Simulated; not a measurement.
The cost of calculations on SiNS

SiNS has 3 atoms, and is taken here with a charge of +1 and with spin multiplicity 3, which need not be its ground state. A run at the CCSDT(Q)/cc-pVTZ level (98 basis functions) needed 71 s, on one NVIDIA H100 GPU and 2 threads of an AMD EPYC 7R13 (Zen 3).

Neighbour distances: Si–S 2.15 Å, N–S 1.58 Å. Single points, computed with an electronic-structure code. Settings: cc-pVTZ (98 functions); unrestricted.

Method    Energy (hartree)  Correlation energy (hartree)  Wall time  Hardware                                            Notes
PBE       −741.67363        –                             6.5 s      1 × NVIDIA H100 + 2 threads, AMD EPYC 7R13 (Zen 3)
B97M-V    −741.85869        –                             11 s       1 × NVIDIA H100 + 2 threads, AMD EPYC 7R13 (Zen 3)
r²SCAN    −741.96072        –                             13 s       1 × NVIDIA H100 + 2 threads, AMD EPYC 7R13 (Zen 3)  also forces
HF        −740.57955        –                             12 s       1 thread, AMD EPYC 7R13 (Zen 3)
B3LYP     −742.07700        –                             6.0 s      1 × NVIDIA H100 + 2 threads, AMD EPYC 7R13 (Zen 3)
PBE0      −741.71753        –                             6.5 s      1 × NVIDIA H100 + 2 threads, AMD EPYC 7R13 (Zen 3)  also forces
ωB97M-V   −741.99216        –                             11 s       1 × NVIDIA H100 + 2 threads, AMD EPYC 7R13 (Zen 3)  also forces
B2PLYP    −741.75707        –                             9.5 s      1 × NVIDIA H100 + 2 threads, AMD EPYC 7R13 (Zen 3)  11 frozen orbitals
RPA@PBE   −741.21859        −0.70421                      12 s       1 × NVIDIA H100 + 2 threads, AMD EPYC 7R13 (Zen 3)  11 frozen orbitals
CCSD(T)   −741.01621        −0.43663                      19 s       1 × NVIDIA H100 + 2 threads, AMD EPYC 7R13 (Zen 3)  11 frozen orbitals; also forces
CCSDT(Q)  −741.02159        −0.44201                      71 s       1 × NVIDIA H100 + 2 threads, AMD EPYC 7R13 (Zen 3)  11 frozen orbitals

No ratio to PBE is drawn for the higher levels, because of different settings or searches for a lower state. CCSDT(Q) lies 5.38 millihartree below CCSD(T). The T1 diagnostic reaches 0.050, so coupled cluster is less dependable here than usual.

The CCSDT(Q) run was launched with:
    dft run in.yaml --threads 2 --pin off --events-out ev --progress --plain --max-ram 16896MiB --backend cuda --devices 0, --max-vram 18GiB

Each time is the wall time of a single run on a shared host, where other jobs can slow it. Other jobs may have used the GPU too. The program was a development build of December 2026, and later builds may differ in speed. Unless noted, its times include a search for a lower state from other starts. Results belong to these settings; their convergence is not shown here.
